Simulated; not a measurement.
# Timings for CH3BClSi: PBE, CCSD(T) and more

CH3BClSi has 7 atoms, and is taken here with a charge of +1 and with spin multiplicity 1. A run at the CCSD(T)/def2-TZVPP level (188 basis functions) needed 32 s, on 2 threads of an Arm Neoverse V2.

Neighbour distances include: B–Cl 1.96 Å, Si–C 1.64 Å, B–C 1.44 Å, Cl–H 1.30 Å. Single points, run with an electronic-structure code. Settings: def2-TZVPP (188 functions). Each one ran with 2 threads of an Arm Neoverse V2.
- PBE-D4: 1.7 s; energy −813.66119 hartree
- r²SCAN-D4: 3.3 s; energy −813.98427 hartree
- B3LYP-D4: 2.1 s; energy −814.13260 hartree
- PBE0-D4: 2.2 s; energy −813.72284 hartree, HOMO–LUMO gap 4.29 eV
- ωB97M-V: 7.0 s; energy −814.00391 hartree
- CCSD(T) (12 frozen orbitals): 32 s; energy −812.99182 hartree, correlation energy −0.62534 hartree

With matching settings and hardware, r²SCAN-D4 took about 1.9 times as long as PBE-D4, ωB97M-V about 4.1 times and CCSD(T) about 19 times.

The CCSD(T) run was launched with `dft run in.yaml --threads 2 --pin off --events-out ev --progress --plain --max-ram 4352MiB`.

Each time is the wall time of a single run on a shared host, where other jobs can slow it. The times of the program are those of a development build of December 2026. Unless noted, its times include a search for a lower state from other starts. The results hold for the settings shown, and need not be converged.
